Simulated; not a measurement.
# How long does CCSD(T) take for BSbS?

BSbS (SMILES [S][B][Sb]) has 3 atoms, and is taken here as neutral and with spin multiplicity 3, which need not be its ground state. A run at the CCSD(T)/def2-TZVPP level (123 basis functions) took 46 s, on 1 thread of an Arm Neoverse N1.

Neighbour distances: B–Sb 2.18 Å, B–S 1.64 Å. Single points, run with an electronic-structure code. Settings: unrestricted; core potential. Each one ran with 1 thread of an Arm Neoverse N1.
- PBE0 (def2-TZVPD, 139 functions; also forces): 14 s; energy −663.14769 hartree, dipole 2.53 D
- CCSD(T) (def2-TZVPP, 123 functions; 10 frozen orbitals): 46 s; energy −662.11818 hartree, correlation energy −0.59163 hartree

No cost ratio is given, since the runs differ in settings.

The CCSD(T)/def2-TZVPP run was launched with `dft run input.yaml --threads 1 --pin off --max-ram 2610MiB --events-out events.jsonl --progress --plain --runs-dir runs`.

Times are wall-clock times, each measured once on a shared host, where other jobs can slow it. The program was a development build of December 2026, and later builds may differ in speed. Unless noted, its times include a search for a lower state from other starts. The results hold for the settings shown, and need not be converged.
